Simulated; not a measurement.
# Timings for CH6NSi: PBE, CCSD(T) and more

CH6NSi has 9 atoms, and is taken here with a charge of −1 and with spin multiplicity 1. A run at the CCSD(T)/def2-TZVPPD level (224 basis functions) finished in 77 s, on 2 threads of an Arm Neoverse V1. Every run below took under five minutes.

Neighbour distances: Si–N 1.66 Å, Si–H 1.60 Å, N–H 1.02 Å, C–H 1.09 to 1.10 Å. No bond of normal length joins CH4 and SiNH2, which come within 2.31 Å. Single points, run with an electronic-structure code. Settings: def2-TZVPPD (224 functions). Each one ran with 2 threads of an Arm Neoverse V1.
- PBE-D4: 2.3 s; energy −385.72497 hartree
- r²SCAN-D4: 4.6 s; energy −385.90861 hartree
- B3LYP-D4: 3.7 s; energy −386.03963 hartree
- PBE0-D4: 3.2 s; energy −385.75598 hartree, HOMO–LUMO gap 4.16 eV
- ωB97M-V: 11 s; energy −385.91959 hartree
- CCSD(T) (7 frozen orbitals): 77 s; energy −385.35552 hartree, correlation energy −0.60848 hartree

With matching settings and hardware, r²SCAN-D4 took about 2.0 times as long as PBE-D4, ωB97M-V about 4.5 times and CCSD(T) about 33 times.

The CCSD(T) run was launched with `dft run in.yaml --threads 2 --pin off --events-out ev --progress --plain --max-ram 4352MiB`.

Times are wall-clock times, each measured once on a host shared with other jobs, which makes it rough. The program was a development build of December 2026, and later builds may differ in speed. Unless noted, its times include a search for a lower state from other starts. The results hold for the settings shown, and need not be converged.
